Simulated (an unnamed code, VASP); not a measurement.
# Na2PdBr4: results and run times by method

The system is a crystal of composition Na2PdBr4. A relaxation of cell and atoms at the r²SCAN+rVV10 level (7 atoms, 6×6×6 k mesh) took 4.2 min in the unnamed code, on 4 threads of an Arm Neoverse V1.

Starting cell: 7 atoms, space group I-4, edges of 8.197 Å, angles of 140°, 140° and 57.9°, 32.27 Å³ per atom. Relaxation of cell and atoms, computed with the unnamed code. Settings: plane waves to 500 eV with PAW; a 6×6×6 k mesh; no spin polarisation. r²SCAN+rVV10 took 4.2 min on 4 threads of an Arm Neoverse V1. Result: relaxed volume 31.69 Å³/atom, no gap.

The cell is the same as at the start above. Single point with forces and stress, computed with VASP 6.6.1. Settings: plane waves to 500 eV with PAW (Br, Na_pv, Pd); a 6×6×6 k mesh; no spin polarisation; PBEsol. Result: no gap, pressure 0.0 GPa, largest force 0.005 eV/Å.

The r²SCAN+rVV10 run was launched with `dft run input.yaml --threads 4 --pin off --max-ram 4608MiB --backend cpu --events-out ev --progress --plain --runs-dir out`.

Each time is the wall time of a single run on a shared host, where other jobs can slow it. The unnamed code was a development build of December 2026, and later builds may differ in speed. Results belong to these settings; their convergence is not shown here.
